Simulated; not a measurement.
# The cost of calculations on C4H15AlO3Sn

C4H15AlO3Sn has 24 atoms, and is taken here as neutral and with spin multiplicity 1. A run at the CCSD(T)/def2-TZVPP level finished in 78 s, on one NVIDIA H100 GPU and 4 threads of an AMD EPYC 7R13 (Zen 3). Every run below took under five minutes.

Neighbour distances: Sn–C 2.15 to 2.17 Å, Al–O 1.70 to 1.71 Å, O–H 0.96 Å, C–H 1.10 to 1.11 Å. No bond of normal length joins C4H12Sn and AlH3O3, which come within 2.26 Å. Single points, run with an electronic-structure code. Settings: def2-TZVPP; core potential. Each one ran with one NVIDIA H100 GPU and 4 threads of an AMD EPYC 7R13 (Zen 3).

| Method | Energy (hartree) | Dipole (D) | Wall time | Notes |
| --- | --- | --- | --- | --- |
| PBE-D4 | −843.61666 | 0.80 | 6.5 s | also forces |
| r²SCAN-D4 | −844.06967 | 0.85 | 5.0 s | also forces |
| B3LYP-D4 | −844.36118 | 0.81 | 4.6 s | also forces |
| PBE0-D4 | −843.68028 | 0.83 | 6.0 s | also forces |
| ωB97M-V | −843.98644 | 0.83 | 9.5 s | also forces |
| PBE-QIDH | −843.34039 | – | 5.5 s |  |
| MP2 | −842.29422 | – | 3.7 s |  |
| CCSD(T) | −842.41895 | – | 78 s |  |

No ratio to PBE-D4 is drawn for the higher levels, because of different settings or a GPU on a shared host.

Times are wall-clock times, each measured once on a shared host, where other jobs can slow it. Other jobs may have used the GPU too. The program was a development build of December 2026, and later builds may differ in speed. Unless noted, its times include a search for a lower state from other starts. Results belong to these settings; their convergence is not shown here.
